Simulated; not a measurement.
# C6H5BCl2 at 4 levels of theory: results, times and hardware

C6H5BCl2 has 14 atoms, and is taken here with a charge of +1 and with spin multiplicity 2. A run at the CCSD(T)/def2-SVP level (159 basis functions) took 7.0 s, on one NVIDIA H100 GPU and 2 threads of an AMD EPYC 7R13 (Zen 3), building on an earlier run. Every run below took under a minute.

Neighbour distances: B–Cl 1.77 Å, C–C 1.40 to 1.42 Å, B–C 1.55 Å, C–H 1.10 Å. Single points, run with an electronic-structure code. Settings: unrestricted; no search from other starts. Hardware for each run: one NVIDIA H100 GPU and 2 threads of an AMD EPYC 7R13 (Zen 3).

| Method | Basis | Energy (hartree) | Correlation energy (hartree) | Wall time | Notes |
| --- | --- | --- | --- | --- | --- |
| PBE-D4 | def2-TZVP (321 functions) | −1176.06694 | – | 14 s | started from an earlier run |
| PBE0-D4 | def2-TZVP (321 functions) | −1176.16121 | – | 17 s |  |
| ωB97M-V | def2-TZVP (321 functions) | −1176.61789 | – | 13 s | started from an earlier run |
| CCSD(T) | def2-SVP (159 functions) | −1174.31595 | −1.18430 | 7.0 s | 17 frozen orbitals; started from an earlier run |

No ratio to PBE-D4/def2-TZVP is drawn for PBE0-D4/def2-TZVP, ωB97M-V/def2-TZVP or CCSD(T)/def2-SVP, because of different settings or a start from an earlier run.

The CCSD(T)/def2-SVP run was launched with `dft run in.yaml --threads 2 --pin off --events-out ev --progress --plain --max-ram 32768MiB --backend cuda --devices 0, --max-vram 18GiB`.

Each time is the wall time of a single run on a host shared with other jobs, which makes it rough. Other jobs may have used the GPU too. The times of the program are those of a development build of December 2026. Results belong to these settings; their convergence is not shown here.
